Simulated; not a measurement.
Au2Cu at 10 levels of theory: results, times and hardware

Au2Cu has 3 atoms, and is taken here as neutral and with spin multiplicity 2. A run at the CCSD(T)/def2-TZVP level (125 basis functions) took 24 s, on 4 threads of an Arm Neoverse V2, building on an earlier run.

Neighbour distances: Au–Au 2.76 Å, Au–Cu 2.47 Å. Single points, run with an electronic-structure code. Settings: def2-TZVP (125 functions); unrestricted; core potential; started from an earlier run. Hardware for each run: 4 threads of an Arm Neoverse V2.

Method      Energy (hartree)  Correlation energy (hartree)  Dipole (D)  Wall time  Notes
BLYP-D4     −1912.11857       –                             –           2.8 s      no search from other starts
PBE-D4      −1911.88507       –                             –           2.3 s      no search from other starts
B97M-V      −1911.66584       –                             –           9.5 s      no search from other starts
r²SCAN-D4   −1912.13951       –                             –           5.5 s      no search from other starts
HF          −1908.54929       –                             2.55        1.9 s      no search from other starts; also forces
PBE0-D4     −1911.78070       –                             –           6.0 s
r²SCAN0-D4  −1911.96075       –                             –           7.0 s      no search from other starts
PBE-QIDH    −1911.11052       –                             –           4.9 s      9 frozen orbitals; no search from other starts
RPA@PBE     −1910.06041       −1.60435                      –           4.4 s      9 frozen orbitals; no search from other starts
CCSD(T)     −1909.74446       −1.19517                      –           24 s       9 frozen orbitals; no search from other starts

No ratio to PBE-D4 is drawn for the higher levels, because of different settings or a start from an earlier run.

The CCSD(T) run was launched with:
    dft run in.yaml --threads 4 --pin off --events-out ev --progress --plain --max-ram 3916MiB

Times are wall-clock times, each measured once on a host shared with other jobs, which makes it rough. The times of the program are those of a development build of December 2026. Unless noted, its times include a search for a lower state from other starts. The results hold for the settings shown, and need not be converged.
